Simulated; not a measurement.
# How long does r²SCAN take for CH7MgNSi?

CH7MgNSi has 11 atoms, and is taken here as neutral and with spin multiplicity 1. A run at the r²SCAN-D4/def2-SVP level (99 basis functions) needed 2.2 s, on 2 threads of an Arm Neoverse V1. Every run below took under ten seconds.

Neighbour distances include: Mg–Si 2.63 Å, Si–N 1.72 Å, Si–C 1.93 Å, Mg–N 2.61 Å. Single points, computed with an electronic-structure code. Hardware for each run: 2 threads of an Arm Neoverse V1.
- r²SCAN-D4 (def2-SVP, 99 functions; no search from other starts): 2.2 s; energy −586.24242 hartree
- HF (STO-3G, 35 functions): 0.14 s; energy −577.85920 hartree

No cost ratio is given, since the runs differ in settings.

The r²SCAN-D4/def2-SVP run was launched with `dft run input.yaml --threads 2 --pin off --max-ram 4350MiB --events-out events.jsonl --progress --plain --runs-dir runs`.

Times are wall-clock times, each measured once on a host shared with other jobs, which makes it rough. The times of the program are those of a development build of December 2026. Unless noted, its times include a search for a lower state from other starts. The results hold for the settings shown, and need not be converged.
